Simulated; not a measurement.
# C3H7BF2Si: results and run times by method

C3H7BF2Si (SMILES C=CC([SiH3])B(F)F) has 14 atoms, and is taken here as neutral and with spin multiplicity 1. A run at the CCSD(T)/def2-SVP level (137 basis functions) needed 17 s, on 4 threads of an Arm Neoverse V2.

Neighbour distances include: Si–C 1.92 Å, B–F 1.33 Å, C–C 1.34 to 1.50 Å, B–C 1.56 Å. Single points, run with an electronic-structure code. Hardware for each run: 4 threads of an Arm Neoverse V2.

| Method | Basis | Energy (hartree) | Correlation energy (hartree) | Wall time | Notes |
| --- | --- | --- | --- | --- | --- |
| MP2 | def2-TZVPP (326 functions) | −631.65327 | −1.20815 | 5.4 s | 11 frozen orbitals |
| CCSD(T) | def2-SVP (137 functions) | −630.97762 | −1.04140 | 17 s | 11 frozen orbitals |

No ratio is drawn from the two times, since the runs differ in settings.

Another geometry was used too. Neighbour distances include: Si–C 1.94 Å, B–F 1.32 to 1.33 Å, C–C 1.32 to 1.50 Å, B–C 1.55 Å. Single point, run with an electronic-structure code. Settings: def2-SVP (137 functions); no search from other starts. r²SCAN-D4 took 1.5 s on 4 threads of an Arm Neoverse V2. Result: energy −632.11234 hartree.

The CCSD(T)/def2-SVP run was launched with `dft run input.yaml --threads 4 --pin off --max-ram 7830MiB --events-out events.jsonl --progress --plain --runs-dir runs`.

Each time is the wall time of a single run on a shared host, where other jobs can slow it. The times of the program are those of a development build of December 2026. Unless noted, its times include a search for a lower state from other starts. The results hold for the settings shown, and need not be converged.
